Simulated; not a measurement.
# The cost of calculations on CH4BFS

CH4BFS (SMILES CSBF) has 8 atoms, and is taken here as neutral and with spin multiplicity 1. A run at the CCSD(T)/def2-TZVP level (154 basis functions) took 30 s, on 2 threads of an Arm Neoverse V1.

Neighbour distances at the start include: C–S 1.78 Å, B–S 1.88 Å, B–F 1.53 Å, C–H 1.10 to 1.18 Å. Geometry optimisations, computed with an electronic-structure code.

| Method | Basis | Energy (hartree) | Dipole (D) | Wall time | Hardware | Notes |
| --- | --- | --- | --- | --- | --- | --- |
| r²SCAN-D4 | 6-31G* (72 functions) | −563.33877 | 2.24 | 46 s | 1 thread, Intel Xeon 6975P-C (Granite Rapids) |  |
| B3LYP-D4 | def2-SVP (80 functions) | −563.25298 | 2.25 | 37 s | 1 thread, Arm Neoverse V1 | no search from other starts |

No ratio is drawn from the two times, since the runs differ in hardware and settings.

Another geometry was used too. Neighbour distances include: C–S 1.82 Å, B–S 1.78 Å, B–F 1.33 Å, C–H 1.10 Å. Single point, run with an electronic-structure code. Settings: def2-TZVP (154 functions). CCSD(T) (8 frozen orbitals) took 30 s on 2 threads of an Arm Neoverse V1. Result: energy −562.76429 hartree, correlation energy −0.75284 hartree.

The CCSD(T)/def2-TZVP run was launched with `dft run input.yaml --threads 2 --pin off --max-ram 4350MiB --events-out events.jsonl --progress --plain --runs-dir runs`.

Each time is the wall time of a single run on a shared host, where other jobs can slow it. The times of the program are those of a development build of December 2026. Unless noted, its times include a search for a lower state from other starts. The results hold for the settings shown, and need not be converged.
